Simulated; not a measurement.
Timings for GaSi2H4O: HF and r²SCAN

GaSi2H4O (SMILES [SiH4].[Si][O][Ga]) has 8 atoms, and is taken here as neutral and with spin multiplicity 2. A run at the r²SCAN-D4/def2-SVP level (102 basis functions) finished in 4.5 s, on 2 threads of an Arm Neoverse V2. Every run below took under ten seconds.

Neighbour distances: Ga–O 1.80 Å, Si–O 1.61 Å, Si–H 1.46 to 1.50 Å. No bond of normal length joins GaSiO and SiH4, which come within 3.02 Å. Single points, run with an electronic-structure code. Settings: unrestricted. Each run used 2 threads of an Arm Neoverse V2.

Method     Basis                     Energy (hartree)  Wall time  Notes
r²SCAN-D4  def2-SVP (102 functions)  −2580.85514       4.5 s      no search from other starts
HF         STO-3G (45 functions)     −2548.30333       8.1 s

No ratio is drawn from the two times, since the runs differ in settings. ⟨S²⟩ of the unrestricted determinant reaches 2.03, against 0.75 for a pure spin state.

The r²SCAN-D4/def2-SVP run was launched with:
    dft run input.yaml --threads 2 --pin off --max-ram 4350MiB --events-out events.jsonl --progress --plain --runs-dir runs

Each time is the wall time of a single run on a shared host, where other jobs can slow it. The times of the program are those of a development build of December 2026. Unless noted, its times include a search for a lower state from other starts. The results hold for the settings shown, and need not be converged.
